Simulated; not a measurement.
How long does CCSD(T) take for Si5?

Si5 has 5 atoms, and is taken here as neutral and with spin multiplicity 1. A run at the CCSD(T)/def2-TZVPP level (210 basis functions) needed 29 s, on 4 threads of an Arm Neoverse V2, building on an earlier run. Every run below took under a minute.

Neighbour distances: Si–Si 2.30 to 2.49 Å. Single points, run with an electronic-structure code. Settings: no search from other starts. Each run used 4 threads of an Arm Neoverse V2.

Method     Basis                       Energy (hartree)  Correlation energy (hartree)  HOMO–LUMO gap (eV)  Dipole (D)  Wall time  Notes
PBE-D4     def2-TZVP (185 functions)   −1446.72361       –                             1.41                –           1.8 s      started from an earlier run
r²SCAN-D4  def2-TZVP (185 functions)   −1447.29034       –                             1.57                0.32        4.8 s      started from an earlier run; also forces
HF         6-31G (65 functions)        −1444.28429       –                             6.95                –           0.30 s
B3LYP-D4   def2-TZVP (185 functions)   −1447.51379       –                             2.54                –           2.7 s      started from an earlier run
BHLYP-D4   def2-TZVP (185 functions)   −1447.40445       –                             4.26                –           3.4 s      started from an earlier run
PBE0-D4    def2-TZVP (185 functions)   −1446.82841       –                             2.82                –           3.1 s      started from an earlier run
MP2        def2-TZVP (185 functions)   −1445.10202       −0.55250                      –                   –           2.2 s      25 frozen orbitals; started from an earlier run
RPA@PBE    def2-TZVP (185 functions)   −1445.40999       −0.92325                      –                   –           3.8 s      25 frozen orbitals; started from an earlier run
CCSD(T)    def2-TZVPP (210 functions)  −1445.17800       −0.62824                      –                   –           29 s       25 frozen orbitals; started from an earlier run

No ratio to PBE-D4/def2-TZVP is drawn for the higher levels, because of different settings or a start from an earlier run.

The CCSD(T)/def2-TZVPP run was launched with:
    dft run in.yaml --threads 4 --pin off --events-out ev --progress --plain --max-ram 4787MiB

Times are wall-clock times, each measured once on a shared host, where other jobs can slow it. The program was a development build of December 2026, and later builds may differ in speed. The results hold for the settings shown, and need not be converged.
